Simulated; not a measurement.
# C6H18N3Y: results and run times by method

C6H18N3Y has 28 atoms, and is taken here as neutral and with spin multiplicity 1. A run at the CCSD(T)/def2-TZVPP level (587 basis functions) needed 6.0 min, on one NVIDIA H100 GPU and 4 threads of an AMD EPYC 7R13 (Zen 3). Every run below took under ten minutes.

Neighbour distances: Y–N 2.16 Å, Y–C 3.09 to 3.31 Å, C–N 1.44 Å, C–H 1.09 to 1.10 Å. Single points, computed with an electronic-structure code. Settings: core potential. Each run used one NVIDIA H100 GPU and 4 threads of an AMD EPYC 7R13 (Zen 3).

| Method | Basis | Energy (hartree) | Correlation energy (hartree) | HOMO–LUMO gap (eV) | Dipole (D) | Wall time | Notes |
| --- | --- | --- | --- | --- | --- | --- | --- |
| BLYP-D4 | def2-TZVPP (587 functions) | −442.07822 | – | 2.21 | – | 4.9 s |  |
| revPBE-D4 | def2-TZVPP (587 functions) | −442.23448 | – | 2.38 | – | 3.6 s |  |
| B97M-V | def2-TZVPP (587 functions) | −442.25468 | – | 2.64 | – | 7.5 s |  |
| r²SCAN-D4 | def2-TZVPP (587 functions) | −442.04077 | – | 2.86 | 0.49 | 5.5 s | also forces |
| CAM-B3LYP-D4 | def2-TZVPP (587 functions) | −442.03301 | – | 6.27 | – | 9.5 s |  |
| HSE06-D4 | def2-TZVPP (587 functions) | −441.75622 | – | 3.47 | – | 9.0 s |  |
| PBE0-D4 | def2-TZVPP (587 functions) | −441.78243 | – | 4.23 | – | 3.9 s |  |
| PBE-QIDH | def2-TZVPP (587 functions) | −441.65805 | – | – | – | 7.5 s | 9 frozen orbitals |
| MP2 | def2-QZVPP (1134 functions) | −441.27360 | −2.13390 | – | – | 11 s | 9 frozen orbitals |
| RPA@PBE | def2-TZVPP (587 functions) | −442.22086 | −3.22059 | – | – | 6.5 s | 9 frozen orbitals |
| CCSD(T) | def2-TZVPP (587 functions) | −441.26030 | −2.14345 | – | – | 6.0 min | 9 frozen orbitals |

No ratio to BLYP-D4/def2-TZVPP is drawn for the higher levels, because of different settings or a GPU on a shared host.

The CCSD(T)/def2-TZVPP run was launched with `dft run in.yaml --threads 4 --pin off --events-out ev --progress --plain --max-ram 66560MiB --backend cuda --devices 0, --max-vram 37GiB`.

Each time is the wall time of a single run on a host shared with other jobs, which makes it rough. Other jobs may have used the GPU too. The times of the program are those of a development build of December 2026. Unless noted, its times include a search for a lower state from other starts. The results hold for the settings shown, and need not be converged.
